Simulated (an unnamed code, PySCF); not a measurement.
Timings for C2H6FSb: PBE, CCSD(T) and more

C2H6FSb has 10 atoms, and is taken here as neutral and with spin multiplicity 1. A run at the CCSD(T)/def2-TZVP level (179 basis functions) finished in 58 s in the unnamed code, on 4 threads of an Arm Neoverse V1, building on an earlier run.

Neighbour distances: Sb–F 1.96 Å, C–Sb 2.17 Å, C–H 1.10 Å. Single points, computed with the unnamed code. Settings: def2-TZVP (179 functions); no search from other starts; core potential; started from an earlier run. Hardware for each run: 4 threads of an Arm Neoverse V1.

Method     Energy (hartree)  Correlation energy (hartree)  HOMO–LUMO gap (eV)  Dipole (D)  Wall time  Notes
LDA        −418.25198        –                             4.13                –           0.90 s
PBE-D4     −419.81923        –                             4.20                2.64        1.6 s      also forces
r²SCAN-D4  −420.03005        –                             4.69                –           2.9 s
HF         −418.02539        –                             11.43               –           1.5 s
HSE06-D4   −419.82872        –                             5.33                –           2.0 s
PBE0-D4    −419.84021        –                             6.09                –           1.9 s
ωB97M-V    −419.90803        –                             9.96                –           6.0 s
B2PLYP     −419.68044        –                             –                   –           3.4 s      7 frozen orbitals
RPA@PBE    −419.41815        −1.44667                      –                   –           3.4 s      7 frozen orbitals
CCSD(T)    −419.02551        −1.00012                      –                   –           58 s       7 frozen orbitals

No ratio to PBE-D4 is drawn for the higher levels, since the runs differ in settings.

Another geometry was used too. Neighbour distances: Sb–F 1.93 Å, C–Sb 2.14 Å, C–H 1.09 Å. Single points, computed with PySCF 2.14.0. Settings: density fitting; core potential. Each one ran with 2 threads of an AMD EPYC 7R43 (Zen 3).

Method     Basis                       Energy (hartree)  Correlation energy (hartree)  HOMO–LUMO gap (eV)  Dipole (D)  Notes
PBE-D4     def2-TZVPP (227 functions)  −419.82091        –                             4.27                2.55
r²SCAN-D4  def2-TZVPP (227 functions)  −420.03335        –                             4.76                2.65
B3LYP-D4   def2-TZVPP (227 functions)  −420.13074        –                             5.74                2.71
PBE-QIDH   def2-TZVPP (227 functions)  −419.61574        –                             –                   –           7 frozen orbitals
MP2        def2-TZVPP (227 functions)  −418.99270        −0.96270                      –                   –           7 frozen orbitals
CCSD(T)    def2-TZVP (179 functions)   −419.02650        −0.99870                      –                   –           7 frozen orbitals

The CCSD(T)/def2-TZVP (unnamed code) run was launched with:
    dft run in.yaml --threads 4 --pin off --events-out ev --progress --plain --max-ram 3916MiB

Each time is the wall time of a single run on a shared host, where other jobs can slow it. The unnamed code was a development build of December 2026, and later builds may differ in speed. The results hold for the settings shown, and need not be converged.
